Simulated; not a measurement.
What PBE and PBE0 cost for AlH5O5

AlH5O5 has 11 atoms, and is taken here as neutral and with spin multiplicity 1. A run at the PBE0-D4/def2-SVP level (113 basis functions) needed 11 s, on 8 threads of an Arm Neoverse V2. Every run below took under five minutes.

Neighbour distances at the start: Al–O 1.70 to 1.81 Å, O–O 1.46 Å, O–H 0.97 to 1.00 Å. No bond of normal length joins AlH3O3 and H2O2, which come within 1.84 Å. Geometry optimisation, run with an electronic-structure code. Settings: def2-SVP (113 functions). PBE-D4 took 93 s on 2 threads of an Intel Xeon Platinum 8259CL (Cascade Lake). Result: energy −620.76311 hartree, dipole 1.88 D.

Another geometry was used too. Neighbour distances: Al–O 1.70 to 1.87 Å, O–O 1.42 Å, O–H 0.96 to 1.18 Å. The geometry need not be a minimum. Single point with forces, run with an electronic-structure code. Settings: def2-SVP (113 functions); no search from other starts. PBE0-D4 took 11 s on 8 threads of an Arm Neoverse V2. Result: energy −620.76012 hartree.

The PBE0-D4 run was launched with:
    dft run in.yaml --threads 8 --pin off --events-out ev --progress --plain --max-ram 19148MiB

Times are wall-clock times, each measured once on a shared host, where other jobs can slow it. The program was a development build of December 2026, and later builds may differ in speed. Unless noted, its times include a search for a lower state from other starts. The results hold for the settings shown, and need not be converged.
